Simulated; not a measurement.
# Timings for InSi2HCl2: HF and r²SCAN

InSi2HCl2 has 6 atoms, and is taken here as neutral and with spin multiplicity 1. A run at the r²SCAN-D4/def2-SVP level (103 basis functions) took 7.8 s, on 1 thread of an AMD EPYC (Zen 3). Every run below took under ten seconds.

Neighbour distances: In–Cl 2.62 to 2.73 Å, Si–Cl 2.26 to 2.50 Å, Si–Si 2.22 Å, Si–H 1.48 Å. Single points, computed with an electronic-structure code. Each one ran with 1 thread of an AMD EPYC (Zen 3).

| Method | Basis | Energy (hartree) | HOMO–LUMO gap (eV) | Wall time | Notes |
| --- | --- | --- | --- | --- | --- |
| r²SCAN-D4 | def2-SVP (103 functions) | −1689.66090 | 1.81 | 7.8 s | no search from other starts; core potential |
| HF | STO-3G (64 functions) | −7163.80766 | – | 3.9 s |  |

No ratio is drawn from the two times, since the runs differ in settings.

The r²SCAN-D4/def2-SVP run was launched with `dft run input.yaml --threads 1 --pin off --max-ram 2610MiB --events-out events.jsonl --progress --plain --runs-dir runs`.

Times are wall-clock times, each measured once on a host shared with other jobs, which makes it rough. The program was a development build of December 2026, and later builds may differ in speed. Unless noted, its times include a search for a lower state from other starts. The results hold for the settings shown, and need not be converged.
